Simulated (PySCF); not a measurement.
# The cost of calculations on C4H9FSe

C4H9FSe (SMILES CCC(F)[Se]C) has 15 atoms, and is taken here as neutral and with spin multiplicity 1. A TDDFT calculation at the PBE0/def2-SVPD level (216 basis functions) finished in 37 s in PySCF, on 1 thread of an Arm Neoverse V1. Every run below took under a minute.

Neighbour distances: C–Se 1.95 to 1.99 Å, C–F 1.37 Å, C–C 1.52 Å, C–H 1.09 to 1.10 Å. TDDFT calculations with polarisability, computed with PySCF 2.14.0 (with in-house routines). Settings: def2-SVPD (216 functions); density fitting. Each one ran with 1 thread of an Arm Neoverse V1.

| Method | Lowest singlet excitation (eV) | HOMO–LUMO gap (eV) | Wall time | Notes |
| --- | --- | --- | --- | --- |
| B97-D | 4.50 | 4.36 | 28 s | 1 singlet and 5 triplets |
| PBE0 | 4.74 | 6.29 | 37 s | 6 singlets and 2 triplets; also fields on a grid |

No ratio is drawn from the two times, since the runs differ in settings.

Each time is the wall time of a single run on a shared host, where other jobs can slow it. The results hold for the settings shown, and need not be converged.
